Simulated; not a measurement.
MgRh2Sn at 2 levels of theory: results, times and hardware

The system is a crystal of composition MgRh2Sn. A relaxation of cell and atoms at the r²SCAN level (4 atoms, 12×12×12 k mesh) finished in 94 s, on 1 thread of an Arm Neoverse V2.

Starting cell: 4 atoms, space group Fm-3m, edges of 4.486 Å, angles of 60°, 15.96 Å³ per atom. Relaxation of cell and atoms, computed with an electronic-structure code. Settings: plane waves to 500 eV with PAW; a 12×12×12 k mesh; no spin polarisation. r²SCAN took 94 s on 1 thread of an Arm Neoverse V2. Result: relaxed volume 15.51 Å³/atom, no gap.

Starting cell: 4 atoms, space group Fm-3m, edges of 4.448 Å, angles of 60°, 15.55 Å³ per atom. Relaxation of cell and atoms, run with an electronic-structure code. Settings: plane waves to 420 eV with PAW; a 6×6×6 k mesh; no spin polarisation. PBE took 6.4 s on 1 thread of an Intel Xeon Platinum 8488C (Sapphire Rapids). Result: relaxed volume 15.96 Å³/atom, no gap.

The r²SCAN run was launched with:
    dft run input.yaml --threads 1 --pin off --max-ram 2560MiB --backend cpu --events-out ev --progress --plain --runs-dir out

Times are wall-clock times, each measured once on a shared host, where other jobs can slow it. The program was a development build of December 2026, and later builds may differ in speed. Results belong to these settings; their convergence is not shown here.
